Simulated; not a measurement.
# CH2GaInO: results and run times by method

CH2GaInO has 6 atoms, and is taken here as neutral and with spin multiplicity 1. A run at the CCSD(T)/def2-SVP level (96 basis functions) finished in 37 s, on 1 thread of an AMD EPYC (Zen 3). Every run below took under a minute.

Neighbour distances include: In–Ga 3.26 Å, In–O 2.45 Å, In–C 2.31 Å, Ga–O 1.84 Å. Single points, computed with an electronic-structure code. Settings: core potential. Each one ran with 1 thread of an AMD EPYC (Zen 3).
- PBE0 (def2-TZVPD, 205 functions; also forces): 35 s; energy −2229.19970 hartree, HOMO–LUMO gap 3.58 eV, dipole 0.60 D
- MP2 (def2-TZVPP, 188 functions; 15 frozen orbitals): 28 s; energy −2227.29319 hartree, correlation energy −0.89566 hartree
- CCSD(T) (def2-SVP, 96 functions; 15 frozen orbitals): 37 s; energy −2226.64730 hartree, correlation energy −0.63906 hartree

No ratio to PBE0/def2-TZVPD is drawn for MP2/def2-TZVPP or CCSD(T)/def2-SVP, since the runs differ in settings.

The CCSD(T)/def2-SVP run was launched with `dft run input.yaml --threads 1 --pin off --max-ram 2610MiB --events-out events.jsonl --progress --plain --runs-dir runs`.

Each time is the wall time of a single run on a shared host, where other jobs can slow it. The times of the program are those of a development build of December 2026. Unless noted, its times include a search for a lower state from other starts. Results belong to these settings; their convergence is not shown here.
